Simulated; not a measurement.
# How long does r²SCAN take for C5H3BClN?

C5H3BClN (SMILES N#CC1=C(Cl)BC=C1) has 11 atoms, and is taken here as neutral and with spin multiplicity 1. A run at the r²SCAN-D4/def2-SVP level (131 basis functions) finished in 1.4 s, on 2 threads of an Intel Xeon 6975P-C (Granite Rapids). Every run below took under ten seconds.

Neighbour distances include: C–Cl 1.71 Å, C–N 1.15 Å, C–C 1.34 to 1.49 Å, B–C 1.56 to 1.59 Å. Single points, run with an electronic-structure code. Hardware for each run: 2 threads of an Intel Xeon 6975P-C (Granite Rapids).

| Method | Basis | Energy (hartree) | HOMO–LUMO gap (eV) | Wall time | Notes |
| --- | --- | --- | --- | --- | --- |
| r²SCAN-D4 | def2-SVP (131 functions) | −731.51950 | 1.54 | 1.4 s | no search from other starts |
| HF | STO-3G (47 functions) | −721.36953 | – | 0.20 s |  |

No ratio is drawn from the two times, since the runs differ in settings.

The r²SCAN-D4/def2-SVP run was launched with `dft run input.yaml --threads 2 --pin off --max-ram 5220MiB --events-out events.jsonl --progress --plain --runs-dir runs`.

Each time is the wall time of a single run on a shared host, where other jobs can slow it. The times of the program are those of a development build of December 2026. Unless noted, its times include a search for a lower state from other starts. The results hold for the settings shown, and need not be converged.
